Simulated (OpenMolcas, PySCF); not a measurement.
# The cost of calculations on NO2

NO2 has 3 atoms, and is taken here with a charge of +2 and with spin multiplicity 2. A run at the CCSDT/STO-6G level (15 basis functions) needed 0.86 s in PySCF, on 1 thread of an AMD EPYC 9R45 (Zen 5).

Neighbour distances: N–O 1.11 Å. Single points, computed with PySCF 2.14.0. Settings: STO-6G (15 functions); unrestricted. Each run used 1 thread of an AMD EPYC 9R45 (Zen 5).

| Method | Energy (hartree) | Correlation energy (hartree) | Wall time | Notes |
| --- | --- | --- | --- | --- |
| PBE | −202.73585 | – | 1.7 s |  |
| r²SCAN | −202.86826 | – | 2.5 s |  |
| B3LYP | −202.89484 | – | 1.9 s |  |
| M06-2X | −202.83795 | – | 2.5 s |  |
| PBE0 | −202.73119 | – | 1.7 s |  |
| B2PLYP | −202.68910 | – | 1.9 s | 3 frozen orbitals |
| MP2 | −202.20781 | −0.18725 | 0.42 s | 3 frozen orbitals |
| CISD | −202.22146 | −0.20090 | 0.46 s | 3 frozen orbitals |
| CCSD(T) | −202.25063 | −0.23007 | 0.44 s | 3 frozen orbitals |
| CCSDT | −202.25186 | −0.23130 | 0.86 s | 3 frozen orbitals |

No ratio to PBE is drawn for the higher levels, because of a very short run. ⟨S²⟩ of the unrestricted determinant reaches 0.97, against 0.75 for a pure spin state. CCSDT lies 1.23 millihartree below CCSD(T).

The geometry is the same as above. Single points, run with OpenMolcas 26.06. Settings: STO-3G (15 functions); unrestricted. Each one ran with 1 thread of an Arm Neoverse V2.

| Method | Energy (hartree) |
| --- | --- |
| PBE | −200.79950 |
| r²SCAN | −200.92788 |
| HF | −200.10153 |
| PBE0 | −200.80095 |

⟨S²⟩ of the unrestricted determinant reaches 0.96, against 0.75 for a pure spin state.

The CCSDT/STO-6G run was launched with `OMP_NUM_THREADS=1 python run.py`.

Times are wall-clock times, each measured once on a host shared with other jobs, which makes it rough. Results belong to these settings; their convergence is not shown here.
